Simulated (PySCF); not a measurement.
# Timings for C6H4ClFS2Si: M06-2X and ωB97X

C6H4ClFS2Si (SMILES Fc1c(Cl)sc2c([SiH3])csc12) has 15 atoms, and is taken here as neutral and with spin multiplicity 1. An NMR calculation at the ωB97X/pcSseg-1 level (235 basis functions) finished in 92 s in PySCF, on 1 thread of an AMD EPYC 7R43 (Zen 3).

Neighbour distances include: C–Cl 1.70 Å, C–S 1.72 to 1.74 Å, Si–C 1.87 Å, C–F 1.33 Å. NMR calculation, run with PySCF 2.14.0 (with in-house routines). Settings: pcSseg-1 (235 functions); density fitting; continuum solvent, tetrahydrofuran. ωB97X took 92 s on 1 thread of an AMD EPYC 7R43 (Zen 3). Result: mean C shielding 47.3 ppm, mean H shielding 26.55 ppm, HOMO–LUMO gap 9.27 eV.

The geometry is the same as above. Single point, run with PySCF 2.14.0 (with in-house routines). Settings: pcseg-1 (190 functions); density fitting; continuum solvent, tetrahydrofuran. M06-2X took 33 s on 1 thread of an AMD EPYC 7R43 (Zen 3). Result: energy −1876.61161 hartree, HOMO–LUMO gap 7.03 eV, dipole 3.28 D.

Each time is the wall time of a single run on a host shared with other jobs, which makes it rough. Results belong to these settings; their convergence is not shown here.
